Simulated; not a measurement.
# What HF and r²SCAN cost for BSiH2Cl2F

BSiH2Cl2F has 7 atoms, and is taken here as neutral and with spin multiplicity 1. A run at the r²SCAN-D4/def2-SVP level (92 basis functions) needed 2.4 s, on 1 thread of an Intel Xeon Platinum 8259CL (Cascade Lake). Every run below took under ten seconds.

Neighbour distances include: Si–Cl 2.00 to 2.34 Å, Si–F 1.62 Å, B–Cl 1.96 Å, B–Si 1.92 Å. Single points, run with an electronic-structure code. Each one ran with 1 thread of an Intel Xeon Platinum 8259CL (Cascade Lake).

| Method | Basis | Energy (hartree) | HOMO–LUMO gap (eV) | Wall time | Notes |
| --- | --- | --- | --- | --- | --- |
| r²SCAN-D4 | def2-SVP (92 functions) | −1335.27649 | 5.13 | 2.4 s | no search from other starts |
| HF | STO-3G (39 functions) | −1318.42559 | – | 0.39 s |  |

No cost ratio is given, since the runs differ in settings.

The r²SCAN-D4/def2-SVP run was launched with `dft run input.yaml --threads 1 --pin off --max-ram 2610MiB --events-out events.jsonl --progress --plain --runs-dir runs`.

Each time is the wall time of a single run on a shared host, where other jobs can slow it. The program was a development build of December 2026, and later builds may differ in speed. Unless noted, its times include a search for a lower state from other starts. Results belong to these settings; their convergence is not shown here.
